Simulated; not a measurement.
# How long does MP2 take for Hg3S3?

Hg3S3 has 6 atoms, and is taken here with a charge of +1 and with spin multiplicity 2. A run at the MP2/def2-TZVP level (240 basis functions) finished in 28 s, on 4 threads of an Arm Neoverse N1, building on an earlier run. Every run below took under five minutes.

Neighbour distances: Hg–Hg 2.97 Å, Hg–S 2.63 to 2.66 Å, S–S 1.99 to 2.02 Å. Single points, computed with an electronic-structure code. Settings: def2-TZVP (240 functions); unrestricted; no search from other starts; core potential; started from an earlier run. Each run used 4 threads of an Arm Neoverse N1.

| Method | Energy (hartree) | Correlation energy (hartree) | Wall time | Notes |
| --- | --- | --- | --- | --- |
| PBE-D4 | −1654.52892 | – | 15 s | also forces |
| r²SCAN-D4 | −1655.02368 | – | 36 s |  |
| PBE0-D4 | −1654.47687 | – | 41 s |  |
| r²SCAN0-D4 | −1654.81852 | – | 60 s |  |
| PBE-QIDH | −1653.62985 | – | 51 s | 15 frozen orbitals |
| MP2 | −1651.81197 | −1.81126 | 28 s | 15 frozen orbitals |

No ratio to PBE-D4 is drawn for the higher levels, since the runs differ in settings. ⟨S²⟩ of the unrestricted determinant reaches 1.44, against 0.75 for a pure spin state.

The MP2 run was launched with `dft run in.yaml --threads 4 --pin off --events-out ev --progress --plain --max-ram 4787MiB`.

Each time is the wall time of a single run on a host shared with other jobs, which makes it rough. The times of the program are those of a development build of December 2026. Results belong to these settings; their convergence is not shown here.
